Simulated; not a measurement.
What PBE and r²SCAN cost for Pt3PdS8

The system is a periodic cell of composition Pt3PdS8. A run at the r²SCAN level (12 atoms, 6×6×4 k mesh) needed 1.7 min, on 4 threads of an Intel Xeon 6975P-C (Granite Rapids). Every run below took under five minutes.

Cell: 12 atoms, space group P-1, edges of 5.477, 5.565 and 9.317 Å, angles of 89.6°, 89.7° and 90°, 23.66 Å³ per atom. Single points with forces and stress, run with an electronic-structure code. Settings: no spin polarisation. Each run used 4 threads of an Intel Xeon 6975P-C (Granite Rapids).

Method  Basis        k mesh  Gap (eV)  Pressure (GPa)  Largest force (eV/Å)  Wall time  Notes
PBE     PAW, 420 eV  4×4×2   1.02      0.0             0.005                 3.4 s
r²SCAN  PAW, 500 eV  6×6×4   1.17      −2.0            0.165                 1.7 min    also bands on a path, DOS, populations and fields on a grid

No ratio is drawn from the two times, since the runs differ in settings.

The r²SCAN run was launched with:
    dft run input.yaml --threads 4 --pin off --max-ram 8192MiB --backend cpu --events-out ev --progress --plain --runs-dir out

Each time is the wall time of a single run on a host shared with other jobs, which makes it rough. The program was a development build of December 2026, and later builds may differ in speed. Gaps are read on the k mesh, which can miss the band edges. The results hold for the settings shown, and need not be converged.
